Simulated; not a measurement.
# How long does CCSD(T) take for C2H8MnN2O4S2?

C2H8MnN2O4S2 has 19 atoms, and is taken here with a charge of +1 and with spin multiplicity 5, which need not be its ground state. A run at the CCSD(T)/def2-SVP level (219 basis functions) needed 15 s, on one NVIDIA H100 GPU and 2 threads of an AMD EPYC 7R13 (Zen 3), building on an earlier run. Every run below took under a minute.

Neighbour distances include: Mn–O 2.14 to 2.31 Å, Mn–N 1.87 Å, C–S 1.58 Å, C–N 1.22 Å. Single points, run with an electronic-structure code. Settings: unrestricted; no search from other starts. Each one ran with one NVIDIA H100 GPU and 2 threads of an AMD EPYC 7R13 (Zen 3).

| Method | Basis | Energy (hartree) | Correlation energy (hartree) | Wall time | Notes |
| --- | --- | --- | --- | --- | --- |
| PBE-D4 | def2-TZVP (415 functions) | −2437.88906 | – | 3.1 s | density fitting; started from an earlier run |
| B97M-V | def2-TZVP (415 functions) | −2438.39617 | – | 4.7 s | density fitting; started from an earlier run |
| r²SCAN-D4 | def2-TZVP (415 functions) | −2438.66968 | – | 4.5 s | density fitting; started from an earlier run |
| HF | def2-TZVP (415 functions) | −2433.74745 | – | 2.5 s | density fitting; started from an earlier run |
| B3LYP-D4 | 6-31G (141 functions) | −2438.44008 | – | 2.3 s |  |
| BHLYP-D4 | def2-TZVP (415 functions) | −2438.65956 | – | 3.4 s | density fitting; started from an earlier run |
| PBE0-D4 | def2-TZVP (415 functions) | −2437.93608 | – | 4.0 s | density fitting; started from an earlier run |
| MP2 | def2-TZVP (415 functions) | −2436.13109 | −2.38334 | 4.0 s | 23 frozen orbitals; started from an earlier run |
| RPA@PBE | def2-TZVP (415 functions) | −2437.31340 | −3.83261 | 5.5 s | 23 frozen orbitals; started from an earlier run |
| CCSD(T) | def2-SVP (219 functions) | −2434.76459 | −2.02309 | 15 s | 23 frozen orbitals; started from an earlier run |

No ratio to PBE-D4/def2-TZVP is drawn for the higher levels, because of different settings or a start from an earlier run. ⟨S²⟩ of the unrestricted determinant reaches 7.19, against 6.00 for a pure spin state. The T1 diagnostic reaches 0.051, so coupled cluster is less dependable here than usual.

The CCSD(T)/def2-SVP run was launched with `dft run in.yaml --threads 2 --pin off --events-out ev --progress --plain --max-ram 22528MiB --backend cuda --devices 0, --max-vram 18GiB`.

Each time is the wall time of a single run on a shared host, where other jobs can slow it. Other jobs may have used the GPU too. The times of the program are those of a development build of December 2026. Results belong to these settings; their convergence is not shown here.
